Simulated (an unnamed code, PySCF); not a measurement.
# How long does CCSD(T) take for C3H7BO3?

C3H7BO3 (SMILES CC1COB(O)O1) has 14 atoms, and is taken here as neutral and with spin multiplicity 1. A run at the CCSD(T)/def2-SVP level (133 basis functions) needed 22 s in the unnamed code, on 4 threads of an Arm Neoverse V2.

Neighbour distances include: C–O 1.42 to 1.43 Å, B–O 1.35 to 1.38 Å, C–C 1.52 to 1.55 Å, O–H 0.96 Å. Single points, run with the unnamed code. Each one ran with 4 threads of an Arm Neoverse V2.

| Method | Basis | Energy (hartree) | Correlation energy (hartree) | Wall time | Notes |
| --- | --- | --- | --- | --- | --- |
| MP2 | def2-TZVPP (315 functions) | −368.56375 | −1.30030 | 6.6 s | 7 frozen orbitals |
| CCSD(T) | def2-SVP (133 functions) | −367.95258 | −1.12012 | 22 s | 7 frozen orbitals |

No cost ratio is given, since the runs differ in settings.

Another geometry was used too. Neighbour distances include: C–O 1.41 to 1.42 Å, B–O 1.34 to 1.38 Å, C–C 1.52 to 1.55 Å, O–H 0.96 Å. TDDFT calculation with polarisability, computed with PySCF 2.14.0 (with in-house routines). Settings: def2-SVPD (205 functions); density fitting; PBE0 (6 singlets and 2 triplets). Result: lowest singlet excitation 7.00 eV, HOMO–LUMO gap 8.15 eV.

Neighbour distances include: C–O 1.41 to 1.42 Å, B–O 1.34 to 1.38 Å, C–C 1.52 to 1.55 Å, O–H 0.96 Å. Single point, computed with the unnamed code. Settings: def2-SVP (133 functions); no search from other starts. r²SCAN-D4 took 1.5 s on 4 threads of an Arm Neoverse V2. Result: energy −368.72832 hartree.

The CCSD(T)/def2-SVP run was launched with `dft run input.yaml --threads 4 --pin off --max-ram 7830MiB --events-out events.jsonl --progress --plain --runs-dir runs`.

Times are wall-clock times, each measured once on a shared host, where other jobs can slow it. The unnamed code was a development build of December 2026, and later builds may differ in speed. Unless noted, its times include a search for a lower state from other starts. The results hold for the settings shown, and need not be converged.
